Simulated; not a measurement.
# The cost of calculations on C2H3ClF2Zn

C2H3ClF2Zn has 9 atoms, and is taken here as neutral and with spin multiplicity 1. A run at the r²SCAN-D4/def2-SVP level (120 basis functions) needed 4.8 s, on 2 threads of an AMD EPYC 7R43 (Zen 3).

Neighbour distances include: Zn–Cl 2.64 Å, Zn–C 2.02 to 2.42 Å, C–Cl 1.79 Å, C–F 1.34 to 1.37 Å. Single points, computed with an electronic-structure code. Each one ran with 2 threads of an AMD EPYC 7R43 (Zen 3).

| Method | Basis | Energy (hartree) | HOMO–LUMO gap (eV) | Wall time | Notes |
| --- | --- | --- | --- | --- | --- |
| r²SCAN-D4 | def2-SVP (120 functions) | −2516.49304 | 6.44 | 4.8 s | no search from other starts |
| HF | STO-3G (50 functions) | −2484.37262 | – | 3.9 s |  |

No cost ratio is given, since the runs differ in settings.

The r²SCAN-D4/def2-SVP run was launched with `dft run input.yaml --threads 2 --pin off --max-ram 4350MiB --events-out events.jsonl --progress --plain --runs-dir runs`.

Each time is the wall time of a single run on a host shared with other jobs, which makes it rough. The times of the program are those of a development build of December 2026. Unless noted, its times include a search for a lower state from other starts. The results hold for the settings shown, and need not be converged.
